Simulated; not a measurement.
# Ge5H3: results and run times by method

Ge5H3 has 8 atoms, and is taken here as neutral and with spin multiplicity 2. A run at the MP2/def2-TZVP level (258 basis functions) needed 54 s, on 4 threads of an Intel Xeon at 2.5 GHz, building on an earlier run.

Neighbour distances: Ge–Ge 2.42 to 2.96 Å, Ge–H 1.56 to 1.83 Å. Single points, computed with an electronic-structure code. Settings: def2-TZVP (258 functions); unrestricted; no search from other starts; started from an earlier run. Each one ran with 4 threads of an Intel Xeon at 2.5 GHz.
- PBE-D4 (also forces): 13 s; energy −10385.31689 hartree, dipole 0.40 D
- r²SCAN-D4: 31 s; energy −10386.81843 hartree
- HF: 48 s; energy −10378.55392 hartree
- PBE0-D4: 41 s; energy −10385.56287 hartree
- r²SCAN0-D4: 51 s; energy −10386.71483 hartree
- MP2 (45 frozen orbitals): 54 s; energy −10379.79080 hartree, correlation energy −1.23688 hartree

No ratio to PBE-D4 is drawn for the higher levels, since the runs differ in settings.

The MP2 run was launched with `dft run in.yaml --threads 4 --pin off --events-out ev --progress --plain --max-ram 4787MiB`.

Each time is the wall time of a single run on a shared host, where other jobs can slow it. The times of the program are those of a development build of December 2026. The results hold for the settings shown, and need not be converged.
